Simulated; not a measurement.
# The cost of calculations on GeTeS

The system is a slab of composition GeTeS. A run at the HSE06 level (3 atoms, 6×6×1 k mesh) took 75 s, on 4 threads of an Arm Neoverse V2. Every run below took under five minutes.

Cell: 3 atoms, edges of 3.388, 3.388 and 32.038 Å, angles of 90°, 90° and 120°. Single points with forces and stress, run with an electronic-structure code. Settings: plane waves to 420 eV with PAW; a 6×6×1 k mesh; no spin polarisation. Each run used 4 threads of an Arm Neoverse V2.
- PBEsol: 1.6 s; no gap, largest force 0.376 eV/Å
- HSE06: 75 s; no gap, largest force 0.143 eV/Å

With matching settings and hardware, HSE06 took about 47 times as long as PBEsol.

The HSE06 run was launched with `dft run input.yaml --threads 4 --pin off --max-ram 4608MiB --backend cpu --events-out ev --progress --plain --runs-dir out`.

Times are wall-clock times, each measured once on a shared host, where other jobs can slow it. The program was a development build of December 2026, and later builds may differ in speed. The results hold for the settings shown, and need not be converged.
